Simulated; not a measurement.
# The cost of calculations on C2H12InNSi

C2H12InNSi (SMILES CC[NH+]([SiH3])[InH3-]) has 17 atoms, and is taken here as neutral and with spin multiplicity 1. A run at the r²SCAN-D4/def2-SVP level (146 basis functions) finished in 4.5 s, on 2 threads of an Arm Neoverse V2.

Neighbour distances include: In–N 2.37 Å, Si–N 1.77 Å, C–N 1.46 Å, C–C 1.52 Å. Single points, computed with an electronic-structure code. Each one ran with 2 threads of an Arm Neoverse V2.

| Method | Basis | Energy (hartree) | HOMO–LUMO gap (eV) | Wall time | Notes |
| --- | --- | --- | --- | --- | --- |
| r²SCAN-D4 | def2-SVP (146 functions) | −617.54925 | 5.54 | 4.5 s | no search from other starts; core potential |
| HF | STO-3G (63 functions) | −6104.04841 | – | 0.80 s |  |

No ratio is drawn from the two times, since the runs differ in settings.

The r²SCAN-D4/def2-SVP run was launched with `dft run input.yaml --threads 2 --pin off --max-ram 6090MiB --events-out events.jsonl --progress --plain --runs-dir runs`.

Each time is the wall time of a single run on a shared host, where other jobs can slow it. The times of the program are those of a development build of December 2026. Unless noted, its times include a search for a lower state from other starts. Results belong to these settings; their convergence is not shown here.
